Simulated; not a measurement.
# Zn2Te: results and run times by method

Zn2Te has 3 atoms, and is taken here as neutral and with spin multiplicity 1. A run at the CCSD(T)/def2-TZVPP level (178 basis functions) took 31 s, on 4 threads of an Arm Neoverse V1, building on an earlier run. Every run below took under a minute.

Neighbour distances: Zn–Te 2.62 Å, Zn–Zn 2.44 Å. Single points, computed with an electronic-structure code. Settings: no search from other starts; core potential; started from an earlier run. Each run used 4 threads of an Arm Neoverse V1.

| Method | Basis | Energy (hartree) | Correlation energy (hartree) | HOMO–LUMO gap (eV) | Dipole (D) | Wall time | Notes |
| --- | --- | --- | --- | --- | --- | --- | --- |
| LDA | def2-TZVP (146 functions) | −3820.67185 | – | 0.48 | – | 0.95 s |  |
| PBE-D4 | def2-TZVP (146 functions) | −3826.29954 | – | 0.53 | 1.71 | 1.9 s | also forces |
| B97M-V | def2-TZVP (146 functions) | −3826.10426 | – | 0.70 | – | 6.5 s |  |
| r²SCAN-D4 | def2-TZVP (146 functions) | −3826.90265 | – | 0.69 | – | 3.2 s |  |
| PBE0-D4 | def2-TZVP (146 functions) | −3826.34476 | – | 1.86 | – | 2.6 s |  |
| CCSD(T) | def2-TZVPP (178 functions) | −3823.99523 | −1.38399 | – | – | 31 s | 22 frozen orbitals |

No ratio to PBE-D4/def2-TZVP is drawn for the higher levels, since the runs differ in settings.

The CCSD(T)/def2-TZVPP run was launched with `dft run in.yaml --threads 4 --pin off --events-out ev --progress --plain --max-ram 3916MiB`.

Times are wall-clock times, each measured once on a host shared with other jobs, which makes it rough. The times of the program are those of a development build of December 2026. Results belong to these settings; their convergence is not shown here.
